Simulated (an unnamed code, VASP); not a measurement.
# What r²SCAN cost for HfAs4Te2

The system is a crystal of composition HfAs4Te2. A relaxation of cell and atoms at the r²SCAN+rVV10 level (7 atoms, 6×6×6 k mesh) took 2.4 min in the unnamed code, on 4 threads of an Arm Neoverse V2.

Starting cell: 7 atoms, space group I4/mmm, edges of 6.107 Å, angles of 121.5°, 121.5° and 87.4°, 22.46 Å³ per atom. Relaxation of cell and atoms, computed with the unnamed code. Settings: plane waves to 500 eV with PAW; a 6×6×6 k mesh; no spin polarisation. r²SCAN+rVV10 took 2.4 min on 4 threads of an Arm Neoverse V2. Result: relaxed volume 22.88 Å³/atom, no gap.

The cell is the same as at the start above. Single point with forces and stress, computed with VASP 6.6.1. Settings: plane waves to 500 eV with PAW (As, Hf_pv, Te); a 4×4×4 k mesh; no spin polarisation; PBEsol. Result: no gap, pressure 0.0 GPa.

The r²SCAN+rVV10 run was launched with `dft run input.yaml --threads 4 --pin off --max-ram 4608MiB --backend cpu --events-out ev --progress --plain --runs-dir out`.

Each time is the wall time of a single run on a shared host, where other jobs can slow it. The times of the unnamed code are those of a development build of December 2026. The results hold for the settings shown, and need not be converged.
